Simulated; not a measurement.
# CFSSi at 2 levels of theory: results, times and hardware

CFSSi (SMILES FC(=[Si])[S-]) has 4 atoms, and is taken here with a charge of −1 and with spin multiplicity 3, which need not be its ground state. A run at the r²SCAN-D4/def2-SVPD level (94 basis functions) needed 4.5 s, on 1 thread of an Arm Neoverse V1. Every run below took under ten seconds.

Neighbour distances: C–S 1.69 Å, Si–C 1.84 Å, C–F 1.43 Å. Single points, computed with an electronic-structure code. Settings: unrestricted. Hardware for each run: 1 thread of an Arm Neoverse V1.

| Method | Basis | Energy (hartree) | Wall time | Notes |
| --- | --- | --- | --- | --- |
| r²SCAN-D4 | def2-SVPD (94 functions) | −825.18336 | 4.5 s | no search from other starts |
| HF | STO-3G (28 functions) | −813.94174 | 0.60 s |  |

No cost ratio is given, since the runs differ in settings. ⟨S²⟩ of the unrestricted determinant reaches 2.23, against 2.00 for a pure spin state.

The r²SCAN-D4/def2-SVPD run was launched with `dft run input.yaml --threads 1 --pin off --max-ram 2610MiB --events-out events.jsonl --progress --plain --runs-dir runs`.

Each time is the wall time of a single run on a host shared with other jobs, which makes it rough. The program was a development build of December 2026, and later builds may differ in speed. Unless noted, its times include a search for a lower state from other starts. Results belong to these settings; their convergence is not shown here.
